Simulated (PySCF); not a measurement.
# What B3LYP and PBE0 cost for C5H5N

C5H5N (SMILES CC1(C#N)C=C1) has 11 atoms, and is taken here as neutral and with spin multiplicity 1. A TDDFT calculation at the PBE0/def2-SVPD level (160 basis functions) finished in 12 s in PySCF, on 1 thread of an AMD EPYC 7B13 (Zen 3).

Neighbour distances: C–N 1.15 Å, C–C 1.30 to 1.52 Å, C–H 1.06 to 1.09 Å. TDDFT calculation with polarisability and fields on a grid, run with PySCF 2.14.0 (with in-house routines). Settings: def2-SVPD (160 functions); density fitting. PBE0 (4 singlets; Tamm–Dancoff) took 12 s on 1 thread of an AMD EPYC 7B13 (Zen 3). Result: lowest singlet excitation 5.93 eV, HOMO–LUMO gap 7.46 eV.

The geometry is the same as above. NMR calculation with fields on a grid, computed with PySCF 2.14.0 (with in-house routines). Settings: pcSseg-1 (127 functions); density fitting. B3LYP took 12 s on 1 thread of an AMD EPYC 7B13 (Zen 3). Result: mean C shielding 99.4 ppm, mean H shielding 28.01 ppm, HOMO–LUMO gap 7.07 eV.

Times are wall-clock times, each measured once on a shared host, where other jobs can slow it. Results belong to these settings; their convergence is not shown here.
